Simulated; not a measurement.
The cost of calculations on CH9GePSi

CH9GePSi (SMILES [CH3][GeH]([SiH3])[PH2]) has 13 atoms, and is taken here as neutral and with spin multiplicity 1. A run at the CCSD(T)/def2-TZVPP level (289 basis functions) needed 4.5 min, on 4 threads of an Arm Neoverse V2. Every run below took under five minutes.

Neighbour distances include: Ge–P 2.33 Å, Ge–Si 2.38 Å, Ge–C 1.96 Å, Ge–H 1.54 Å. Single points, run with an electronic-structure code. Each run used 4 threads of an Arm Neoverse V2.

Method     Basis                       Energy (hartree)  Correlation energy (hartree)  HOMO–LUMO gap (eV)  Dipole (D)  Wall time  Notes
PBE-D4     def2-TZVPP (289 functions)  −2750.72891       –                             5.11                0.85        3.3 s      also forces
r²SCAN-D4  def2-TZVPP (289 functions)  −2751.32731       –                             5.59                0.90        6.5 s      also forces
B3LYP-D4   def2-TZVPP (289 functions)  −2751.52970       –                             6.54                0.85        7.5 s      also forces
PBE0-D4    def2-TZVPP (289 functions)  −2750.85628       –                             6.95                –           4.7 s
ωB97X-V    def2-TZVPP (289 functions)  −2751.11472       –                             11.06               –           11 s
B2PLYP     def2-TZVPP (289 functions)  −2750.75129       –                             –                   –           8.0 s      20 frozen orbitals
MP2        def2-QZVPP (556 functions)  −2749.28310       −1.02776                      –                   –           30 s       20 frozen orbitals
CCSD(T)    def2-TZVPP (289 functions)  −2749.01844       −0.82537                      –                   –           4.5 min    20 frozen orbitals

On like hardware and at like settings, r²SCAN-D4/def2-TZVPP took about 2.0 times as long as PBE-D4/def2-TZVPP, and B3LYP-D4/def2-TZVPP about 2.3 times. No ratio to PBE-D4/def2-TZVPP is drawn for the other higher levels, since the runs differ in settings.

The CCSD(T)/def2-TZVPP run was launched with:
    dft run in.yaml --threads 4 --pin off --events-out ev --progress --plain --max-ram 10444MiB

Times are wall-clock times, each measured once on a shared host, where other jobs can slow it. The times of the program are those of a development build of December 2026. Unless noted, its times include a search for a lower state from other starts. The results hold for the settings shown, and need not be converged.
